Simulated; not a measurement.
# Timings for PbCl4: PBE, PBE0 and more

PbCl4 has 5 atoms, and is taken here as neutral and with spin multiplicity 3, which need not be its ground state. A run at the PBE0-D4/def2-TZVP level (198 basis functions) finished in 64 s, on 2 threads of an AMD EPYC 7R13 (Zen 3). Every run below took under five minutes.

Neighbour distances: Pb–Cl 2.45 Å. Single points, run with an electronic-structure code. Settings: def2-TZVP (198 functions); unrestricted; no search from other starts; core potential. Hardware for each run: 2 threads of an AMD EPYC 7R13 (Zen 3).
- PBE-D4 (started from an earlier run): 14 s; energy −2033.06237 hartree
- r²SCAN-D4 (started from an earlier run): 33 s; energy −2033.73576 hartree
- PBE0-D4: 64 s; energy −2033.14506 hartree

No ratio to PBE-D4 is drawn for r²SCAN-D4 or PBE0-D4, because of different settings or a start from an earlier run.

The PBE0-D4 run was launched with `dft run in.yaml --threads 2 --pin off --events-out ev --progress --plain --max-ram 20480MiB --backend cpu`.

Times are wall-clock times, each measured once on a shared host, where other jobs can slow it. The times of the program are those of a development build of December 2026. The results hold for the settings shown, and need not be converged.
